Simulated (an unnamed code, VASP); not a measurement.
# What PBE and B3LYP cost for AsTe

The system is a crystal of composition AsTe. A relaxation of cell and atoms at the B3LYP level (2 atoms, 4×4×4 k mesh) needed 2.2 min in the unnamed code, on one NVIDIA H100 GPU and 2 threads of an AMD EPYC 7R13 (Zen 3).

Starting cell: 2 atoms, space group Fm-3m, edges of 4.197 Å, angles of 60°, 26.14 Å³ per atom. Relaxations of cell and atoms, run with the unnamed code. Settings: no spin polarisation.

| Method | Basis | k mesh | Relaxed volume (Å³/atom) | Gap (eV) | Wall time | Hardware |
| --- | --- | --- | --- | --- | --- | --- |
| PBE | PAW, 420 eV | 8×8×8 | 26.21 | none | 3.6 s | 2 threads, Arm Neoverse V2 |
| r²SCAN | PAW, 500 eV | 8×8×8 | 25.75 | none | 9.8 s | 2 threads, AMD EPYC 7R43 (Zen 3) |
| HF | PAW, 420 eV | 4×4×4 | 26.55 | none | 58 s | 1 × NVIDIA H100 + 2 threads, AMD EPYC 7R13 (Zen 3) |
| B3LYP | PAW, 420 eV | 4×4×4 | 27.01 | none | 2.2 min | 1 × NVIDIA H100 + 2 threads, AMD EPYC 7R13 (Zen 3) |
| HSE06 | PAW, 420 eV | 4×4×4 | 25.13 | none | 40 s | 1 × NVIDIA H100 + 2 threads, AMD EPYC 7R13 (Zen 3) |
| PBE0 | PAW, 420 eV | 4×4×4 | 25.13 | none | 2.0 min | 1 × NVIDIA H100 + 2 threads, AMD EPYC 7R13 (Zen 3) |

No ratio to PBE is drawn for the higher levels, since the runs differ in hardware and settings.

The cell is the same as at the start above. Single points, computed with VASP 6.6.1. Settings: no spin polarisation.

| Method | Basis | k mesh | Gap (eV) | Pressure (GPa) |
| --- | --- | --- | --- | --- |
| PBE | PAW (As, Te), 520 eV | 6×6×6 | none | −0.6 |
| r²SCAN | PAW (As, Te), 520 eV | 6×6×6 | none | −1.8 |
| HF | PAW (As, Te), 400 eV | 4×4×4 | none | −4.2 |
| PBE0 | PAW (As, Te), 400 eV | 6×6×6 | none | −4.0 |

Each step of the PBE0 (VASP) run was launched with `mpirun -np 1 vasp_std > vasp.out`.

Each time is the wall time of a single run on a host shared with other jobs, which makes it rough. Other jobs may have used the GPU too. The unnamed code was a development build of December 2026, and later builds may differ in speed. The 4×4×4 mesh is coarse, and a denser one would cost more. Results belong to these settings; their convergence is not shown here.
